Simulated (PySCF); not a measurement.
# What BHandHLYP and PBE0 cost for C5H5ClN

C5H5ClN (SMILES Clc1cc[nH+]cc1) has 12 atoms, and is taken here with a charge of +1 and with spin multiplicity 1. An NMR calculation at the PBE0/pcSseg-1 level (151 basis functions) took 14 s in PySCF, on 1 thread of an AMD EPYC 7B13 (Zen 3). Every run below took under a minute.

Neighbour distances include: C–Cl 1.69 Å, C–N 1.34 Å, C–C 1.37 to 1.41 Å, N–H 1.02 Å. NMR calculations with field gradients, computed with PySCF 2.14.0 (with in-house routines). Settings: density fitting.

| Method | Basis | Mean C shielding (ppm) | Mean H shielding (ppm) | HOMO–LUMO gap (eV) | Wall time | Hardware |
| --- | --- | --- | --- | --- | --- | --- |
| BHandHLYP | MINI (44 functions) | 100.6 | 20.57 | 7.54 | 11 s | 1 thread, AMD EPYC |
| PBE0 | pcSseg-1 (151 functions) | 36.6 | 22.80 | 5.98 | 14 s | 1 thread, AMD EPYC 7B13 (Zen 3) |

No ratio is drawn from the two times, since the runs differ in hardware and settings.

Each time is the wall time of a single run on a host shared with other jobs, which makes it rough. The results hold for the settings shown, and need not be converged.
